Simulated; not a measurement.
# How long does CCSD(T) take for GeSiPH4F?

GeSiPH4F has 8 atoms, and is taken here as neutral and with spin multiplicity 1. A run at the CCSD(T)/def2-SVP level (102 basis functions) took 7.2 s, on 2 threads of an Intel Xeon Platinum 8259CL (Cascade Lake). Every run below took under ten seconds.

Neighbour distances include: Ge–P 2.50 Å, Ge–Si 2.68 Å, Si–P 2.19 Å, Si–F 1.62 Å. Single points, run with an electronic-structure code. Hardware for each run: 2 threads of an Intel Xeon Platinum 8259CL (Cascade Lake).

| Method | Basis | Energy (hartree) | Correlation energy (hartree) | Wall time | Notes |
| --- | --- | --- | --- | --- | --- |
| MP2 | def2-TZVPP (219 functions) | −2807.68224 | −0.77570 | 6.9 s | 20 frozen orbitals |
| CCSD(T) | def2-SVP (102 functions) | −2806.96533 | −0.68312 | 7.2 s | 20 frozen orbitals |

No cost ratio is given, since the runs differ in settings.

The CCSD(T)/def2-SVP run was launched with `dft run input.yaml --threads 2 --pin off --max-ram 4350MiB --events-out events.jsonl --progress --plain --runs-dir runs`.

Each time is the wall time of a single run on a shared host, where other jobs can slow it. The program was a development build of December 2026, and later builds may differ in speed. Unless noted, its times include a search for a lower state from other starts. The results hold for the settings shown, and need not be converged.
